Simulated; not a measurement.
# Timings for HgIn2Te4: PBE, HSE06 and more

The system is a crystal of composition HgIn2Te4. A run at the HSE06 level (7 atoms, 4×4×4 k mesh) needed 3.8 min, on one NVIDIA H100 GPU and 2 threads of an AMD EPYC 7R13 (Zen 3). Every run below took under five minutes.

Cell: 7 atoms, space group I-4, edges of 7.729 Å, angles of 131.4°, 131.4° and 71.1°, 36.30 Å³ per atom. Single points with forces, stress and bands on a path, run with an electronic-structure code. Settings: no spin polarisation.

| Method | Basis | k mesh | Gap (eV) | Pressure (GPa) | Largest force (eV/Å) | Wall time | Hardware | Notes |
| --- | --- | --- | --- | --- | --- | --- | --- | --- |
| PBE | PAW, 420 eV | 6×6×6 | 0.61 | 1.2 | 0.190 | 63 s | 2 threads, AMD EPYC 7R13 (Zen 3) |  |
| r²SCAN | PAW, 500 eV | 6×6×6 | 0.97 | 0.0 | 0.005 | 73 s | 2 threads, AMD EPYC 7R13 (Zen 3) | also fields on a grid |
| HSE06 | PAW, 420 eV | 4×4×4 | 1.29 | −0.3 | 0.064 | 3.8 min | 1 × NVIDIA H100 + 2 threads, AMD EPYC 7R13 (Zen 3) |  |
| PBE0 | PAW, 420 eV | 4×4×4 | 1.86 | −0.4 | 0.080 | 4.6 min | 1 × NVIDIA H100 + 2 threads, AMD EPYC 7R13 (Zen 3) |  |

No ratio to PBE is drawn for r²SCAN, HSE06 or PBE0, since the runs differ in hardware or settings.

Starting cell: 7 atoms, space group I-4, edges of 7.575 Å, angles of 131.8°, 131.8° and 70.5°, 33.81 Å³ per atom. Relaxations of cell and atoms, computed with an electronic-structure code. Settings: a 6×6×6 k mesh; no spin polarisation. Each run used 2 threads of an Intel Xeon Platinum 8488C (Sapphire Rapids).

| Method | Basis | Relaxed volume (Å³/atom) | Gap (eV) | Wall time |
| --- | --- | --- | --- | --- |
| PBE | PAW (an earlier set), 420 eV | 37.25 | 0.53 | 1.9 min |
| r²SCAN | PAW (an earlier set), 500 eV | 36.27 | 0.96 | 3.8 min |

No ratio is drawn from the two times, since the runs differ in settings.

The r²SCAN (relaxation) run was launched with `dft run input.yaml --threads 2 --pin off --max-ram 5632MiB --backend cpu --events-out ev --progress --plain --runs-dir out`.

Each time is the wall time of a single run on a host shared with other jobs, which makes it rough. Other jobs may have used the GPU too. The program was a development build of December 2026, and later builds may differ in speed. Gaps are read on the k mesh, which can miss the band edges. The results hold for the settings shown, and need not be converged.
